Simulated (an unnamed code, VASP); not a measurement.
# SnCl2: results and run times by method

The system is a slab of composition SnCl2. A run at the HSE06 level (3 atoms, 6×6×1 k mesh) needed 48 s in the unnamed code, on one NVIDIA H100 GPU and 2 threads of an AMD EPYC 7R13 (Zen 3).

Cell: 3 atoms, edges of 4.257, 4.257 and 29.485 Å, angles of 90°, 90° and 120°. Single points with forces, stress and bands on a path, computed with the unnamed code. Settings: no spin polarisation.

| Method | Basis | k mesh | Gap (eV) | Largest force (eV/Å) | Wall time | Hardware |
| --- | --- | --- | --- | --- | --- | --- |
| PBE | PAW, 420 eV | 12×12×1 | 2.35 | 0.106 | 6.5 s | 2 threads, AMD EPYC 7R13 (Zen 3) |
| r²SCAN | PAW, 500 eV | 12×12×1 | 2.64 | 0.001 | 12 s | 2 threads, AMD EPYC 7R13 (Zen 3) |
| HF | PAW, 420 eV | 6×6×1 | 8.76 | 0.371 | 64 s | 1 × NVIDIA H100 + 2 threads, AMD EPYC 7R13 (Zen 3) |
| HSE06 | PAW, 420 eV | 6×6×1 | 3.18 | 0.017 | 48 s | 1 × NVIDIA H100 + 2 threads, AMD EPYC 7R13 (Zen 3) |
| PBE0 | PAW, 420 eV | 6×6×1 | 3.89 | 0.021 | 26 s | 1 × NVIDIA H100 + 2 threads, AMD EPYC 7R13 (Zen 3) |

No ratio to PBE is drawn for r²SCAN, HSE06 or PBE0, since the runs differ in hardware or settings.

Another structure of this composition, at the start: 3 atoms, edges of 4.094, 4.094 and 29.909 Å, angles of 90°, 90° and 120°. Relaxations of the atoms and part of the cell, run with the unnamed code. Settings: a 6×6×1 k mesh; no spin polarisation. Hardware for each run: one NVIDIA H100 GPU and 2 threads of an AMD EPYC 7R13 (Zen 3).

| Method | Basis | Gap (eV) | Wall time |
| --- | --- | --- | --- |
| PBEsol | PAW, 420 eV | 2.62 | 11 s |
| r²SCAN | PAW, 500 eV | 2.96 | 12 s |

No ratio is drawn from the two times, since the runs differ in settings.

Starting cell: 3 atoms, edges of 4.257, 4.257 and 29.485 Å, angles of 90°, 90° and 120°. Relaxation of the atoms and part of the cell, run with the unnamed code. Further output: fields on a grid. Settings: plane waves to 420 eV with PAW; a 6×6×1 k mesh; no spin polarisation. HSE06 took 2.3 min on one NVIDIA H100 GPU and 2 threads of an AMD EPYC 7R13 (Zen 3). Result: gap 3.13 eV.

Another structure of this composition: 3 atoms, edges of 4.038, 4.038 and 29.909 Å, angles of 90°, 90° and 120°. Single points with forces and stress, run with VASP 6.6.1. Settings: no spin polarisation. Each one ran with 1 MPI rank on an Intel Xeon.

| Method | Basis | k mesh | Gap (eV) | Largest force (eV/Å) |
| --- | --- | --- | --- | --- |
| PBE | PAW (Cl, Sn_d), 400 eV | 12×12×1 | 2.76 | 0.094 |
| r²SCAN | PAW (Cl, Sn_d), 440 eV | 12×12×1 | 2.97 | 0.006 |
| HSE06 | PAW (Cl, Sn_d), 400 eV | 6×6×1 | 3.51 | 0.053 |

Each step of the HSE06 (VASP) run was launched with `mpirun -np 1 vasp_std > vasp.out`.

Times are wall-clock times, each measured once on a host shared with other jobs, which makes it rough. Other jobs may have used the GPU too. The times of the unnamed code are those of a development build of December 2026. Gaps lie between the cell's highest filled and lowest empty level on the k mesh. Results belong to these settings; their convergence is not shown here.
